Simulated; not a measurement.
# The cost of calculations on Si2PH6F

Si2PH6F (SMILES F[SiH2][PH2+][SiH2-]) has 10 atoms, and is taken here as neutral and with spin multiplicity 1. A run at the r²SCAN-D4/def2-SVP level (98 basis functions) finished in 1.8 s, on 2 threads of an Intel Xeon Platinum 8259CL (Cascade Lake). Every run below took under ten seconds.

Neighbour distances: Si–P 2.24 to 2.30 Å, Si–F 1.61 Å, P–H 1.39 to 1.42 Å, Si–H 1.45 to 1.49 Å. Single points, run with an electronic-structure code. Each run used 2 threads of an Intel Xeon Platinum 8259CL (Cascade Lake).

| Method | Basis | Energy (hartree) | HOMO–LUMO gap (eV) | Wall time | Notes |
| --- | --- | --- | --- | --- | --- |
| r²SCAN-D4 | def2-SVP (98 functions) | −1023.27918 | 2.96 | 1.8 s | no search from other starts |
| HF | STO-3G (38 functions) | −1009.57602 | – | 0.26 s |  |

No ratio is drawn from the two times, since the runs differ in settings.

The r²SCAN-D4/def2-SVP run was launched with `dft run input.yaml --threads 2 --pin off --max-ram 4350MiB --events-out events.jsonl --progress --plain --runs-dir runs`.

Each time is the wall time of a single run on a host shared with other jobs, which makes it rough. The program was a development build of December 2026, and later builds may differ in speed. Unless noted, its times include a search for a lower state from other starts. The results hold for the settings shown, and need not be converged.
